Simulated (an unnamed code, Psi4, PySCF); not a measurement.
# The cost of calculations on MoF6

MoF6 (SMILES [F][Mo]([F])([F])([F])([F])[F]) has 7 atoms, and is taken here as neutral and with spin multiplicity 1. A run at the CCSD(T)/def2-TZVPP level (242 basis functions) needed 6.5 s in the unnamed code, on one NVIDIA H100 GPU and 2 threads of an AMD EPYC 7R13 (Zen 3).

Neighbour distances: Mo–F 1.82 Å. Single points, computed with the unnamed code. Settings: core potential.

| Method | Basis | Energy (hartree) | Correlation energy (hartree) | HOMO–LUMO gap (eV) | Wall time | Hardware | Notes |
| --- | --- | --- | --- | --- | --- | --- | --- |
| LDA | def2-TZVPP (242 functions) | −663.92342 | – | 4.70 | 1.6 s | 2 threads, AMD EPYC 7R13 (Zen 3) |  |
| BLYP-D4 | def2-TZVPP (242 functions) | −667.76580 | – | 4.65 | 3.2 s | 2 threads, AMD EPYC 7R13 (Zen 3) |  |
| B97M-V | def2-TZVPP (242 functions) | −667.57966 | – | 5.16 | 10 s | 2 threads, AMD EPYC 7R13 (Zen 3) |  |
| r²SCAN-D4 | def2-TZVPP (242 functions) | −667.60270 | – | 5.05 | 7.0 s | 2 threads, AMD EPYC 7R13 (Zen 3) | also forces |
| HSE06-D4 | def2-TZVPP (242 functions) | −667.15799 | – | 6.40 | 5.5 s | 2 threads, AMD EPYC 7R13 (Zen 3) |  |
| LC-ωPBE | def2-TZVPP (242 functions) | −667.44721 | – | 12.34 | 3.7 s | 2 threads, AMD EPYC 7R13 (Zen 3) |  |
| PBE0-D4 | def2-TZVPP (242 functions) | −667.18231 | – | 7.20 | 4.6 s | 2 threads, AMD EPYC 7R13 (Zen 3) |  |
| PBE-QIDH | def2-TZVPP (242 functions) | −667.03051 | – | – | 9.0 s | 2 threads, AMD EPYC 7R13 (Zen 3) | 6 frozen orbitals |
| MP2 | def2-QZVPP (423 functions) | −666.88110 | −2.30472 | – | 8.5 s | 1 × NVIDIA H100 + 2 threads, AMD EPYC 7R13 (Zen 3) | 6 frozen orbitals |
| RPA@PBE | def2-TZVPP (242 functions) | −667.45267 | −3.06989 | – | 12 s | 2 threads, AMD EPYC 7R13 (Zen 3) | 6 frozen orbitals |
| CCSD(T) | def2-TZVPP (242 functions) | −666.68340 | −2.14188 | – | 6.5 s | 1 × NVIDIA H100 + 2 threads, AMD EPYC 7R13 (Zen 3) | 6 frozen orbitals |

With matching settings and hardware, PBE0-D4/def2-TZVPP took about 2.9 times as long as LDA/def2-TZVPP, PBE-QIDH/def2-TZVPP about 5.8 times and RPA@PBE/def2-TZVPP about 7.4 times. No ratio to LDA/def2-TZVPP is drawn for r²SCAN-D4/def2-TZVPP, MP2/def2-QZVPP or CCSD(T)/def2-TZVPP, since the runs differ in hardware or settings.

Neighbour distances: Mo–F 1.82 Å. Single points, computed with Psi4 1.11. Settings: core potential.

| Method | Basis | Energy (hartree) | Correlation energy (hartree) | HOMO–LUMO gap (eV) | Hardware | Notes |
| --- | --- | --- | --- | --- | --- | --- |
| PBE | def2-SVP (115 functions) | −666.51340 | – | 4.55 | 1 thread, Intel Xeon Platinum 8259CL (Cascade Lake) |  |
| r²SCAN | def2-SVP (115 functions) | −666.81892 | – | 4.89 | 1 thread, Intel Xeon Platinum 8488C (Sapphire Rapids) |  |
| HF | def2-SVP (115 functions) | −663.72076 | – | 15.29 | 1 thread, Intel Xeon Platinum 8259CL (Cascade Lake) |  |
| B3LYP-D3(BJ) | def2-TZVP (226 functions) | −667.78229 | – | 6.58 | 1 thread, Intel Xeon Platinum 8259CL (Cascade Lake) | density fitting |
| B2PLYP | def2-SVP (115 functions) | −666.41823 | – | – | 1 thread, Intel Xeon 6975P-C (Granite Rapids) | 6 frozen orbitals; density fitting for correlation |
| MP2 | def2-SVP (115 functions) | −665.30581 | −1.58505 | – | 1 thread, Intel Xeon Platinum 8259CL (Cascade Lake) | 6 frozen orbitals |
| MP3 | def2-SVP (115 functions) | −665.19263 | −1.47187 | – | 1 thread, Intel Xeon 6975P-C (Granite Rapids) | 6 frozen orbitals |

No ratio to PBE/def2-SVP is drawn for the higher levels, since the runs differ in hardware or settings.

The geometry is the same as just above. Single points, computed with the unnamed code. Each one ran with 1 thread of an Arm Neoverse V1.

| Method | Basis | Energy (hartree) | Correlation energy (hartree) | HOMO–LUMO gap (eV) | Wall time | Notes |
| --- | --- | --- | --- | --- | --- | --- |
| PBE | def2-SVP (115 functions) | −666.51341 | – | 4.55 | 14 s | core potential |
| CCSDT(Q) | STO-3G (57 functions) | −4524.78600 | −0.44722 | – | 55 s | 20 frozen orbitals |

No cost ratio is given, since the runs differ in settings.

Another geometry was used too. Neighbour distances: Mo–F 1.74 Å. Single points, computed with PySCF 2.14.0. Settings: def2-SVP (115 functions); core potential.

| Method | Energy (hartree) | HOMO–LUMO gap (eV) | Hardware | Notes |
| --- | --- | --- | --- | --- |
| PBE | −666.46258 | 5.49 | 1 thread, Intel Xeon Platinum 8488C (Sapphire Rapids) |  |
| r²SCAN | −666.77684 | 5.88 | 1 thread, Intel Xeon Platinum 8488C (Sapphire Rapids) |  |
| B3LYP | −666.96933 | 7.55 | 1 thread, Intel Xeon Platinum 8488C (Sapphire Rapids) |  |
| B2PLYP | −666.37261 | – | 1 thread, Arm Neoverse V2 | 6 frozen orbitals |

The CCSD(T)/def2-TZVPP run was launched with `dft run in.yaml --threads 2 --pin off --events-out ev --progress --plain --max-ram 32768MiB --backend cuda --devices 0, --max-vram 18GiB`.

Times are wall-clock times, each measured once on a shared host, where other jobs can slow it. Other jobs may have used the GPU too. The unnamed code was a development build of December 2026, and later builds may differ in speed. Unless noted, its times include a search for a lower state from other starts. Results belong to these settings; their convergence is not shown here.
